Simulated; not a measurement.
# The cost of calculations on C4H4BClS

C4H4BClS (SMILES SC1=CC=CB1Cl) has 11 atoms, and is taken here as neutral and with spin multiplicity 1. A run at the CCSD(T)/def2-SVP level (126 basis functions) took 21 s, on 2 threads of an Intel Xeon Platinum 8488C (Sapphire Rapids).

Neighbour distances include: C–S 1.74 Å, B–Cl 1.75 Å, C–C 1.35 to 1.50 Å, B–C 1.55 to 1.60 Å. Single points, run with an electronic-structure code. Hardware for each run: 2 threads of an Intel Xeon Platinum 8488C (Sapphire Rapids).
- MP2 (def2-TZVPP, 295 functions; 15 frozen orbitals): 18 s; energy −1036.68129 hartree, correlation energy −1.07737 hartree
- CCSD(T) (def2-SVP, 126 functions; 15 frozen orbitals): 21 s; energy −1036.06582 hartree, correlation energy −0.94976 hartree

No ratio is drawn from the two times, since the runs differ in settings.

Another geometry was used too. Neighbour distances include: C–S 1.75 Å, B–Cl 1.69 Å, C–C 1.35 to 1.47 Å, B–C 1.55 to 1.60 Å. Single point, run with an electronic-structure code. Settings: def2-SVP (126 functions); no search from other starts. r²SCAN-D4 took 1.9 s on 2 threads of an Intel Xeon Platinum 8488C (Sapphire Rapids). Result: energy −1037.51188 hartree, HOMO–LUMO gap 1.47 eV.

The CCSD(T)/def2-SVP run was launched with `dft run input.yaml --threads 2 --pin off --max-ram 5220MiB --events-out events.jsonl --progress --plain --runs-dir runs`.

Each time is the wall time of a single run on a shared host, where other jobs can slow it. The program was a development build of December 2026, and later builds may differ in speed. Unless noted, its times include a search for a lower state from other starts. Results belong to these settings; their convergence is not shown here.
